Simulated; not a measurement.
# The cost of calculations on RbBH4

The system is a periodic cell of composition RbBH4. A run at the HSE06 level (6 atoms, 4×4×4 k mesh) finished in 5.0 min, on 1 thread of an Arm Neoverse V2. Every run below took under ten minutes.

Cell: 6 atoms, edges of 5.217 Å, angles of 119.8°, 119.8° and 60°, 16.77 Å³ per atom. Single points, run with an electronic-structure code. Settings: no spin polarisation. Hardware for each run: 1 thread of an Arm Neoverse V2.
- PBE (plane waves to 420 eV with PAW; 6×6×6 mesh; started from an earlier run; also bands on a path): 23 s; gap 5.77 eV
- r²SCAN (plane waves to 500 eV with PAW; 6×6×6 mesh; started from an earlier run; also analysis of states): 21 s; gap 6.27 eV
- HSE06 (plane waves to 420 eV with PAW; 4×4×4 mesh; also forces, stress, bands on a path, DOS, populations and fields on a grid): 5.0 min; gap 7.00 eV, pressure −0.4 GPa, largest force 0.095 eV/Å

No ratio to PBE is drawn for r²SCAN or HSE06, since the runs differ in settings.

The HSE06 run was launched with `dft run input.yaml --threads 1 --pin off --max-ram 2560MiB --backend cpu --events-out ev --progress --plain --runs-dir out`.

Each time is the wall time of a single run on a host shared with other jobs, which makes it rough. The times of the program are those of a development build of December 2026. Gaps are read on the k mesh, which can miss the band edges. Results belong to these settings; their convergence is not shown here.
